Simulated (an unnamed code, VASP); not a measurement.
# What PBE and HSE06 cost for LuScAs2

The system is a crystal of composition LuScAs2. A run at the HSE06 level (4 atoms, 4×4×2 k mesh) took 95 min in VASP, with 1 MPI rank on an AMD EPYC (Zen 3).

Cell: 4 atoms, space group P4/mmm, edges of 3.947, 3.947 and 5.580 Å, angles of 90°, 21.73 Å³ per atom. Single points with forces, stress and fields on a grid, computed with VASP 6.6.1. Settings: no spin polarisation. Each run used 1 MPI rank on an AMD EPYC (Zen 3).

| Method | Basis | k mesh | Gap (eV) | Pressure (GPa) | Wall time |
| --- | --- | --- | --- | --- | --- |
| PBE | PAW (As, Lu, Sc_sv), 600 eV | 6×6×6 | none | 1.1 | 3.3 min |
| r²SCAN | PAW (As, Lu, Sc_sv), 660 eV | 6×6×4 | none | 0.4 | 12 min |
| HSE06 | PAW (As, Lu, Sc_sv), 520 eV | 4×4×2 | none | 0.3 | 95 min |

No ratio to PBE is drawn for r²SCAN or HSE06, since the runs differ in settings. The times of r²SCAN and HSE06 include a first step with PBE, which took 3.1 min and 55 s.

The cell is the same as above. Single points, run with the unnamed code. Settings: no spin polarisation.

| Method | Basis | k mesh | Gap (eV) | Pressure (GPa) | Hardware | Notes |
| --- | --- | --- | --- | --- | --- | --- |
| PBE | PAW, 420 eV | 4×4×4 | none | 0.6 | 4 threads, Arm Neoverse V1 | also forces and stress |
| r²SCAN | PAW, 500 eV | 6×6×4 | none | – | 4 threads, Intel Xeon 6975P-C (Granite Rapids) | also fields on a grid and optical spectra |
| HSE06 | PAW, 420 eV | 4×4×2 | – | 0.2 | 4 threads, Arm Neoverse V1 | also forces and stress |

No ratio to PBE is drawn for r²SCAN or HSE06, since the runs differ in hardware or settings.

Starting cell: 4 atoms, space group P4/mmm, edges of 3.955, 3.955 and 5.598 Å, angles of 90°, 21.90 Å³ per atom. Relaxation of cell and atoms, run with VASP 6.6.1. Settings: plane waves to 660 eV with PAW (As, Lu, Sc_sv); a 6×6×4 k mesh; no spin polarisation. r²SCAN took 30 min with 1 MPI rank on an AMD EPYC (Zen 5). Result: relaxed volume 21.84 Å³/atom, no gap.

The time of r²SCAN includes a first relaxation with PBE, which took 3.1 min.

Each step of the HSE06 (VASP) run was launched with `mpirun -np 1 vasp_std > vasp.out`.

Each time is the wall time of a single run on a shared host, where other jobs can slow it. The 4×4×2 mesh is coarse, and a denser one would cost more. Results belong to these settings; their convergence is not shown here.
